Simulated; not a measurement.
# What HF and r²SCAN cost for BSiOClF

BSiOClF (SMILES [O-]B(F)[Si]Cl) has 5 atoms, and is taken here with a charge of −1 and with spin multiplicity 3, which need not be its ground state. A run at the r²SCAN-D4/def2-SVPD level (117 basis functions) took 1.7 s, on 2 threads of an Intel Xeon 6975P-C (Granite Rapids).

Neighbour distances: Si–Cl 2.25 Å, B–Si 1.99 Å, B–F 1.42 Å, B–O 1.24 Å. Single points, run with an electronic-structure code. Settings: unrestricted. Each one ran with 2 threads of an Intel Xeon 6975P-C (Granite Rapids).
- r²SCAN-D4 (def2-SVPD, 117 functions; no search from other starts): 1.7 s; energy −949.24273 hartree
- HF (STO-3G, 33 functions): 0.22 s; energy −936.39584 hartree

No cost ratio is given, since the runs differ in settings.

The r²SCAN-D4/def2-SVPD run was launched with `dft run input.yaml --threads 2 --pin off --max-ram 4350MiB --events-out events.jsonl --progress --plain --runs-dir runs`.

Times are wall-clock times, each measured once on a shared host, where other jobs can slow it. The program was a development build of December 2026, and later builds may differ in speed. Unless noted, its times include a search for a lower state from other starts. The results hold for the settings shown, and need not be converged.
